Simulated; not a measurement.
# C2H2BrN at 2 levels of theory: results, times and hardware

C2H2BrN (SMILES N#CCBr) has 6 atoms, and is taken here as neutral and with spin multiplicity 3, which need not be its ground state. A run at the MP2/pcseg-2 level (161 basis functions) needed 27 s, on 1 thread of an AMD EPYC 9R45 (Zen 5). Every run below took under five minutes.

Neighbour distances: C–Br 1.94 Å, C–N 1.15 Å, C–C 1.44 Å, C–H 1.09 Å. Single point with forces, run with an electronic-structure code. Settings: aug-cc-pVDZ (123 functions); restricted open-shell. ωB97M-V took 1.8 min on 2 threads of an Arm Neoverse V1. Result: energy −2705.88712 hartree, dipole 4.51 D.

Neighbour distances: C–Br 1.94 Å, C–N 1.15 Å, C–C 1.44 Å, C–H 1.09 Å. Single point, run with an electronic-structure code. Settings: pcseg-2 (161 functions); unrestricted; low accuracy setting. MP2 (12 frozen orbitals) took 27 s on 1 thread of an AMD EPYC 9R45 (Zen 5). Result: energy −2704.32378 hartree, correlation energy −0.69788 hartree.

The MP2/pcseg-2 run was launched with `dft run run.yaml --threads 1 --pin off --max-ram 2610MiB --events-out events.jsonl --progress --plain --runs-dir runs`.

Times are wall-clock times, each measured once on a shared host, where other jobs can slow it. The times of the program are those of a development build of December 2026. Unless noted, its times include a search for a lower state from other starts. The results hold for the settings shown, and need not be converged.
